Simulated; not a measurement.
# What PBE and PBE0 cost for ZrH4O4

ZrH4O4 has 9 atoms, and is taken here with a charge of +1 and with spin multiplicity 2. A run at the PBE0-D4/def2-TZVP level (188 basis functions) needed 11 s, on 4 threads of an Arm Neoverse V2, building on an earlier run. Every run below took under a minute.

Neighbour distances: Zr–O 1.94 Å, O–H 0.96 Å. Single points, computed with an electronic-structure code. Settings: def2-TZVP (188 functions); unrestricted; no search from other starts; core potential; started from an earlier run. Hardware for each run: 4 threads of an Arm Neoverse V2.
- PBE-D4: 7.0 s; energy −350.10801 hartree
- r²SCAN-D4: 17 s; energy −350.27662 hartree
- PBE0-D4: 11 s; energy −350.04447 hartree

No ratio to PBE-D4 is drawn for r²SCAN-D4 or PBE0-D4, because of a start from an earlier run.

The PBE0-D4 run was launched with `dft run in.yaml --threads 4 --pin off --events-out ev --progress --plain --max-ram 3916MiB`.

Each time is the wall time of a single run on a host shared with other jobs, which makes it rough. The times of the program are those of a development build of December 2026. Results belong to these settings; their convergence is not shown here.
